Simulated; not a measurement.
# NaLiTiAlP3O12 at 2 levels of theory: results, times and hardware

The system is a periodic cell of composition NaLiTiAlP3O12. A run at the r²SCAN level (38 atoms, 3×3×3 k mesh) needed 4.4 min, on 1 thread of an Arm Neoverse V2. Every run below took under five minutes.

Cell: 38 atoms, space group C2, edges of 8.559, 8.559 and 8.776 Å, angles of 119.5°, 119.5° and 59.8°, 12.03 Å³ per atom. Single points with forces, stress, populations and field gradients, run with an electronic-structure code. Settings: a 3×3×3 k mesh; no spin polarisation. Hardware for each run: 1 thread of an Arm Neoverse V2.

| Method | Basis | Gap (eV) | Pressure (GPa) | Largest force (eV/Å) | Wall time | Notes |
| --- | --- | --- | --- | --- | --- | --- |
| PBE | PAW, 420 eV | 2.62 | 0.5 | 0.253 | 2.5 min | also fields on a grid |
| r²SCAN | PAW, 500 eV | 2.96 | −4.8 | 0.503 | 4.4 min |  |

No ratio is drawn from the two times, since the runs differ in settings.

The r²SCAN run was launched with `dft run input.yaml --threads 1 --pin off --max-ram 2560MiB --backend cpu --events-out ev --progress --plain --runs-dir out`.

Times are wall-clock times, each measured once on a host shared with other jobs, which makes it rough. The program was a development build of December 2026, and later builds may differ in speed. Gaps are read on the k mesh, which can miss the band edges. Results belong to these settings; their convergence is not shown here.
